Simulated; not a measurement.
# Cd6O6: results and run times by method

Cd6O6 has 12 atoms, and is taken here with a charge of +1 and with spin multiplicity 2. A run at the PBE0-D4/def2-SVP level (270 basis functions) finished in 19 s, on 4 threads of an AMD EPYC 9R45 (Zen 5).

Neighbour distances: Cd–Cd 2.71 to 3.25 Å, Cd–O 1.98 to 2.57 Å, O–O 1.41 to 1.46 Å. Single points, run with an electronic-structure code. Settings: def2-SVP (270 functions); unrestricted; no search from other starts; core potential. Hardware for each run: 4 threads of an AMD EPYC 9R45 (Zen 5).
- PBE-D4 (started from an earlier run): 7.0 s; energy −1456.55703 hartree
- HF (started from an earlier run): 15 s; energy −1449.25072 hartree
- PBE0-D4: 19 s; energy −1456.40829 hartree

No ratio to PBE-D4 is drawn for PBE0-D4, since the runs differ in settings.

The PBE0-D4 run was launched with `dft run in.yaml --threads 4 --pin off --events-out ev --progress --plain --max-ram 6963MiB`.

Times are wall-clock times, each measured once on a host shared with other jobs, which makes it rough. The times of the program are those of a development build of December 2026. Results belong to these settings; their convergence is not shown here.
